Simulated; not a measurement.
# Timings for SrH16O8: PBE and PBE0

SrH16O8 has 25 atoms, and is taken here with a charge of +2 and with spin multiplicity 1. A geometry optimisation at the PBE0-D4/def2-TZVP level (377 basis functions) needed 4.3 min, on 8 threads of an AMD EPYC (Zen 3). Every run below took under five minutes.

Neighbour distances at the start: Sr–O 2.59 to 2.68 Å, O–H 0.98 to 0.99 Å. Geometry optimisation, run with an electronic-structure code. Settings: def2-TZVP (377 functions); core potential. PBE0-D4 took 4.3 min on 8 threads of an AMD EPYC (Zen 3). Result: energy −641.51263 hartree.

Neighbour distances at the start: Sr–O 2.35 to 2.40 Å, O–H 0.96 Å. Geometry optimisation, run with an electronic-structure code. Settings: def2-SVP (215 functions); core potential. PBE-D4 took 3.1 min on 8 threads of an AMD EPYC (Zen 3). Result: energy −640.76383 hartree.

The PBE0-D4/def2-TZVP run was launched with `dft run input.yaml --threads 8 --pin off --max-ram 22528MiB --backend cpu --events-out ev --progress --plain --runs-dir out`.

Each time is the wall time of a single run on a host shared with other jobs, which makes it rough. The times of the program are those of a development build of December 2026. Unless noted, its times include a search for a lower state from other starts. The results hold for the settings shown, and need not be converged.
